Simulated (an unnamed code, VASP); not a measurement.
# What r²SCAN cost for Mo2SeS3

The system is a crystal of composition Mo2SeS3. A relaxation of cell and atoms at the r²SCAN+rVV10 level (6 atoms, 8×8×8 k mesh) needed 6.4 min in the unnamed code, on 2 threads of an Arm Neoverse V1.

Starting cell: 6 atoms, space group Imm2, edges of 6.073 Å, angles of 150°, 87.3° and 100.4°, 17.89 Å³ per atom. Relaxation of cell and atoms, computed with the unnamed code. Settings: plane waves to 500 eV with PAW; an 8×8×8 k mesh; no spin polarisation. r²SCAN+rVV10 took 6.4 min on 2 threads of an Arm Neoverse V1. Result: relaxed volume 18.58 Å³/atom, no gap.

The cell is the same as at the start above. Single point with forces and stress, run with VASP 6.6.1. Settings: plane waves to 500 eV with PAW (Mo_sv, S, Se); a 6×6×6 k mesh; no spin polarisation; PBEsol. Result: no gap, pressure 0.2 GPa.

The r²SCAN+rVV10 run was launched with `dft run input.yaml --threads 2 --pin off --max-ram 2211MiB --backend cpu --events-out ev --progress --plain --runs-dir out`.

Each time is the wall time of a single run on a shared host, where other jobs can slow it. The times of the unnamed code are those of a development build of December 2026. The results hold for the settings shown, and need not be converged.
